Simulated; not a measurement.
# What BLYP and B3LYP cost for ZrNH3Cl3F

ZrNH3Cl3F has 9 atoms, and is taken here as neutral and with spin multiplicity 1. A geometry optimisation at the B3LYP-D4/def2-SVP level (128 basis functions) needed 87 s, on 4 threads of an Intel Xeon Platinum 8259CL (Cascade Lake).

Neighbour distances at the start: Zr–Cl 2.34 to 2.35 Å, Zr–N 2.15 Å, F–H 0.93 Å, N–H 1.02 Å. No bond of normal length joins ZrNH2Cl3 and HF, which come within 2.25 Å. Geometry optimisation, computed with an electronic-structure code. Settings: def2-SVP (128 functions); core potential. B3LYP-D4 took 87 s on 4 threads of an Intel Xeon Platinum 8259CL (Cascade Lake). Result: energy −1583.94169 hartree, dipole 5.94 D.

Neighbour distances at the start: Zr–Cl 2.36 to 2.37 Å, Zr–N 2.16 Å, F–H 0.94 Å, N–H 1.03 Å. No bond of normal length joins ZrNH2Cl3 and HF, which come within 2.25 Å. Geometry optimisation, computed with an electronic-structure code. Settings: def2-SVP (128 functions); core potential. BLYP took 53 s on 4 threads of an Arm Neoverse V2. Result: energy −1583.78946 hartree, dipole 5.83 D.

The B3LYP-D4 run was launched with `dft run input.yaml --threads 4 --pin off --max-ram 5120MiB --backend cpu --events-out ev --progress --plain --runs-dir out`.

Times are wall-clock times, each measured once on a shared host, where other jobs can slow it. The times of the program are those of a development build of December 2026. Unless noted, its times include a search for a lower state from other starts. Results belong to these settings; their convergence is not shown here.
